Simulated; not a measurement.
C6H15In: results and run times by method

C6H15In has 22 atoms, and is taken here as neutral and with spin multiplicity 1. A run at the CCSD(T)/def2-TZVPP level needed 45 s, on one NVIDIA H100 GPU and 4 threads of an AMD EPYC 7R13 (Zen 3).

Neighbour distances: In–C 2.17 to 2.55 Å, C–C 1.40 to 1.52 Å, In–H 1.88 Å, C–H 1.09 to 1.10 Å. The geometry comes from a search for a transition state. Single points, computed with an electronic-structure code. Settings: def2-TZVPP; core potential. Hardware for each run: one NVIDIA H100 GPU and 4 threads of an AMD EPYC 7R13 (Zen 3).

Method     Energy (hartree)  Dipole (D)  Wall time  Notes
PBE-D4     −427.48119        0.31        5.7 s      also forces
r²SCAN-D4  −427.73097        0.33        6.9 s      also forces
B3LYP-D4   −427.91663        0.35        6.7 s      also forces
PBE0-D4    −427.51920        0.33        8.9 s      also forces
ωB97M-V    −427.59836        0.44        10 s       also forces
PBE-QIDH   −427.26837        –           7.7 s
MP2        −426.50835        –           6.9 s
CCSD(T)    −426.63028        –           45 s

No ratio to PBE-D4 is drawn for the higher levels, because of different settings or a GPU on a shared host.

Times are wall-clock times, each measured once on a shared host, where other jobs can slow it. Other jobs may have used the GPU too. The program was a development build of December 2026, and later builds may differ in speed. Unless noted, its times include a search for a lower state from other starts. The results hold for the settings shown, and need not be converged.
